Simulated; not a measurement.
# CH3FGaO at 4 levels of theory: results, times and hardware

CH3FGaO (SMILES C[O][Ga][F]) has 7 atoms, and is taken here as neutral and with spin multiplicity 2. A run at the CCSD(T)/def2-SVP level (89 basis functions) needed 26 s, on 1 thread of an Intel Xeon Platinum 8375C (Ice Lake).

Neighbour distances: Ga–F 1.77 Å, Ga–O 1.83 Å, C–O 1.42 Å, C–H 1.10 Å. Single points, run with an electronic-structure code. Settings: unrestricted. Each one ran with 1 thread of an Intel Xeon Platinum 8375C (Ice Lake).
- PBE0 (def2-TZVPD, 198 functions; also forces): 12 s; energy −2139.47149 hartree, dipole 3.34 D
- MP2 (def2-TZVPP, 183 functions; 12 frozen orbitals): 7.2 s; energy −2138.15636 hartree, correlation energy −0.86570 hartree
- CCSD(T) (def2-SVP, 89 functions; 12 frozen orbitals): 26 s; energy −2137.51158 hartree, correlation energy −0.73685 hartree

No ratio to PBE0/def2-TZVPD is drawn for MP2/def2-TZVPP or CCSD(T)/def2-SVP, since the runs differ in settings.

Another geometry was used too. Neighbour distances: Ga–F 1.84 Å, Ga–O 1.88 Å, C–O 1.40 Å, C–H 1.09 to 1.10 Å. Single point, run with an electronic-structure code. Settings: def2-SVP (89 functions); unrestricted; no search from other starts. r²SCAN-D4 took 3.3 s on 1 thread of an Intel Xeon Platinum 8375C (Ice Lake). Result: energy −2139.32077 hartree.

The CCSD(T)/def2-SVP run was launched with `dft run input.yaml --threads 1 --pin off --max-ram 2610MiB --events-out events.jsonl --progress --plain --runs-dir runs`.

Times are wall-clock times, each measured once on a shared host, where other jobs can slow it. The times of the program are those of a development build of December 2026. Unless noted, its times include a search for a lower state from other starts. The results hold for the settings shown, and need not be converged.
